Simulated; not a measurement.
# Timings for SnI2Cl2: PBE0 and B2PLYP

SnI2Cl2 has 5 atoms, and is taken here with a charge of −1 and with spin multiplicity 2. A run at the B2PLYP/def2-SVP level (114 basis functions) finished in 2.1 s, on 8 threads of an Intel Xeon 6975P-C (Granite Rapids).

Neighbour distances: Sn–I 2.66 Å, Sn–Cl 2.33 Å. Single point, run with an electronic-structure code. Settings: def2-SVPD (156 functions); unrestricted; no search from other starts; core potential. PBE0 took 6.3 s on 2 threads of an Arm Neoverse V2. Result: energy −1729.82163 hartree.

Another geometry was used too. Neighbour distances: Sn–I 2.65 Å, Sn–Cl 2.30 Å. Single point, computed with an electronic-structure code. Settings: def2-SVP (114 functions); unrestricted; density fitting; core potential. B2PLYP (22 frozen orbitals) took 2.1 s on 8 threads of an Intel Xeon 6975P-C (Granite Rapids). Result: energy −1728.90805 hartree.

The B2PLYP/def2-SVP run was launched with `dft run in.yaml --threads 8 --pin off --events-out ev --progress --plain --max-ram 20889MiB`.

Each time is the wall time of a single run on a host shared with other jobs, which makes it rough. The times of the program are those of a development build of December 2026. Unless noted, its times include a search for a lower state from other starts. Results belong to these settings; their convergence is not shown here.
